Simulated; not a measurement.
# C4H12Sn: results and run times by method

C4H12Sn (SMILES [CH3][Sn]([CH3])([CH3])[CH3]) has 17 atoms, and is taken here as neutral and with spin multiplicity 3, which need not be its ground state. A run at the B3LYP-D4/def2-TZVP level (246 basis functions) needed 4.7 min, on 1 thread of an Intel Xeon at 2.3 GHz. Every run below took under five minutes.

Neighbour distances: Sn–C 2.17 Å, C–H 1.09 Å. Single point with forces, computed with an electronic-structure code. Settings: def2-TZVP (246 functions); unrestricted; core potential. B3LYP-D4 took 4.7 min on 1 thread of an Intel Xeon at 2.3 GHz. Result: energy −373.87915 hartree, dipole 0.36 D.

Another geometry was used too. Neighbour distances: Sn–C 2.15 Å, C–H 1.09 Å. Single point with forces, computed with an electronic-structure code. Settings: def2-TZVPP (342 functions); restricted open-shell; core potential. RPBE-D3(BJ)-ATM took 58 s on one NVIDIA H100 GPU and 2 threads of an AMD EPYC 7R13 (Zen 3). Result: energy −373.92765 hartree.

The B3LYP-D4/def2-TZVP run was launched with `dft run input.yaml --threads 1 --pin off --max-ram 4096MiB --backend cpu --events-out ev --progress --plain --runs-dir out`.

Each time is the wall time of a single run on a shared host, where other jobs can slow it. Other jobs may have used the GPU too. The program was a development build of December 2026, and later builds may differ in speed. Unless noted, its times include a search for a lower state from other starts. The results hold for the settings shown, and need not be converged.
